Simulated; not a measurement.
C12H26Se: results and run times by method

C12H26Se (SMILES CCCCCCCCCCCC[SeH]) has 39 atoms, and is taken here as neutral and with spin multiplicity 3, which need not be its ground state. A run at the PBE0-D4/def2-TZVP level (576 basis functions) took 3.9 s, on one NVIDIA H100 GPU and 2 threads of an AMD EPYC 7R13 (Zen 3).

Neighbour distances: C–Se 1.98 Å, C–C 1.53 to 1.54 Å, Se–H 1.49 Å, C–H 1.11 Å. Single points, run with an electronic-structure code. Settings: def2-TZVP (576 functions); unrestricted; no search from other starts; density fitting. Each one ran with one NVIDIA H100 GPU and 2 threads of an AMD EPYC 7R13 (Zen 3).

Method   Energy (hartree)  Wall time  Notes
PBE-D4   −2873.49501       4.3 s      started from an earlier run
PBE0-D4  −2873.65746       3.9 s

No cost ratio is given, since the runs differ in settings.

The PBE0-D4 run was launched with:
    dft run in.yaml --threads 2 --pin off --events-out ev --progress --plain --max-ram 22528MiB --backend cuda --devices 0, --max-vram 18GiB

Each time is the wall time of a single run on a host shared with other jobs, which makes it rough. Other jobs may have used the GPU too. The times of the program are those of a development build of December 2026. Results belong to these settings; their convergence is not shown here.
